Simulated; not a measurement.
Timings for Nb3In: PBE and r²SCAN

The system is a crystal of composition Nb3In. A relaxation of cell and atoms at the r²SCAN level (4 atoms, 16×16×6 k mesh) finished in 6.4 min, on 1 thread of a virtual AMD Turin (Zen 5). Every run below took under ten minutes.

Starting cell: 4 atoms, space group Cmmm, edges of 2.903, 2.903 and 9.453 Å, angles of 90°, 90° and 106.5°, 19.10 Å³ per atom. Relaxations of cell and atoms, run with an electronic-structure code. Settings: a 16×16×6 k mesh; no spin polarisation.

Method  Basis        Relaxed volume (Å³/atom)  Gap (eV)  Wall time  Hardware                             Notes
PBE     PAW, 420 eV  19.09                     none      4.1 min    1 thread, Arm Neoverse V1
r²SCAN  PAW, 500 eV  18.88                     none      6.4 min    1 thread, virtual AMD Turin (Zen 5)  also fields on a grid

No cost ratio is given, since the runs differ in hardware and settings.

The r²SCAN run was launched with:
    dft run input.yaml --threads 1 --pin off --max-ram 3072MiB --backend cpu --events-out ev --progress --plain --runs-dir out

Each time is the wall time of a single run on a host shared with other jobs, which makes it rough. The program was a development build of December 2026, and later builds may differ in speed. The results hold for the settings shown, and need not be converged.
